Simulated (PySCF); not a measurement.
# C7H8 at 2 levels of theory: results, times and hardware

C7H8 (SMILES C#CC1C=CCC1) has 15 atoms, and is taken here as neutral and with spin multiplicity 1. An NMR calculation at the WP04/pcSseg-1 level (159 basis functions) took 16 s in PySCF, on 1 thread of an Arm Neoverse V1.

Neighbour distances: C–C 1.20 to 1.55 Å, C–H 1.05 to 1.10 Å. NMR calculations, run with PySCF 2.14.0 (with in-house routines). Settings: pcSseg-1 (159 functions); density fitting. Hardware for each run: 1 thread of an Arm Neoverse V1.
- WP04 (continuum solvent, acetonitrile): 16 s; mean C shielding 96.6 ppm, mean H shielding 28.69 ppm, HOMO–LUMO gap 6.60 eV
- mPW1PW91 (continuum solvent, tetrahydrofuran; also field gradients): 17 s; mean C shielding 106.2 ppm, mean H shielding 28.33 ppm, HOMO–LUMO gap 7.61 eV

No ratio is drawn from the two times, since the runs differ in settings.

Times are wall-clock times, each measured once on a host shared with other jobs, which makes it rough. The results hold for the settings shown, and need not be converged.
